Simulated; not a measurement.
# The cost of calculations on CH2Cl3In

CH2Cl3In has 7 atoms, and is taken here as neutral and with spin multiplicity 1. A run at the r²SCAN-D4/def2-SVP level (104 basis functions) took 1.3 s, on 2 threads of an Intel Xeon 6975P-C (Granite Rapids). Every run below took under ten seconds.

Neighbour distances: In–Cl 2.67 to 2.78 Å, C–Cl 1.82 Å, Cl–H 1.37 Å, C–H 1.13 Å. Single points, run with an electronic-structure code. Each run used 2 threads of an Intel Xeon 6975P-C (Granite Rapids).

| Method | Basis | Energy (hartree) | HOMO–LUMO gap (eV) | Wall time | Notes |
| --- | --- | --- | --- | --- | --- |
| r²SCAN-D4 | def2-SVP (104 functions) | −1609.50093 | 2.23 | 1.3 s | no search from other starts; core potential |
| HF | STO-3G (61 functions) | −7085.05839 | – | 0.42 s |  |

No cost ratio is given, since the runs differ in settings.

The r²SCAN-D4/def2-SVP run was launched with `dft run input.yaml --threads 2 --pin off --max-ram 4350MiB --events-out events.jsonl --progress --plain --runs-dir runs`.

Each time is the wall time of a single run on a shared host, where other jobs can slow it. The times of the program are those of a development build of December 2026. Unless noted, its times include a search for a lower state from other starts. The results hold for the settings shown, and need not be converged.
